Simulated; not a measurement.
# How long does r²SCAN take for Te8SF31?

The system is a supercell of composition Te8SF31 with a charge of −1 per cell. A run at the r²SCAN level (40 atoms, 3×3×3 k mesh) took 3.9 min, on 4 threads of an Intel Xeon at 2.7 GHz.

Starting cell: 40 atoms, edges of 11.186, 10.705 and 8.132 Å, angles of 71.4°, 65.1° and 43.5°, 15.21 Å³ per atom. Relaxation of the atoms, computed with an electronic-structure code. Further output: populations and field gradients. Settings: plane waves to 420 eV with PAW; a 3×3×3 k mesh; no spin polarisation. PBE took 16 min on 4 threads of an Intel Xeon at 2.7 GHz. Result: gap 2.93 eV.

Cell: 40 atoms, edges of 11.186, 10.705 and 8.132 Å, angles of 71.4°, 65.1° and 43.5°, 15.21 Å³ per atom. Its atoms' positions may differ from those above. Single point with forces, stress, populations and field gradients, run with an electronic-structure code. Settings: plane waves to 500 eV with PAW; a 3×3×3 k mesh; no spin polarisation. r²SCAN took 3.9 min on 4 threads of an Intel Xeon at 2.7 GHz. Result: gap 3.29 eV, largest force 0.847 eV/Å.

The forces show that the atoms are well away from equilibrium.

The r²SCAN run was launched with `dft run input.yaml --threads 4 --pin off --max-ram 8192MiB --backend cpu --events-out ev --progress --plain --runs-dir out`.

Times are wall-clock times, each measured once on a host shared with other jobs, which makes it rough. The times of the program are those of a development build of December 2026. Gaps lie between the cell's highest filled and lowest empty level on the k mesh. The results hold for the settings shown, and need not be converged.
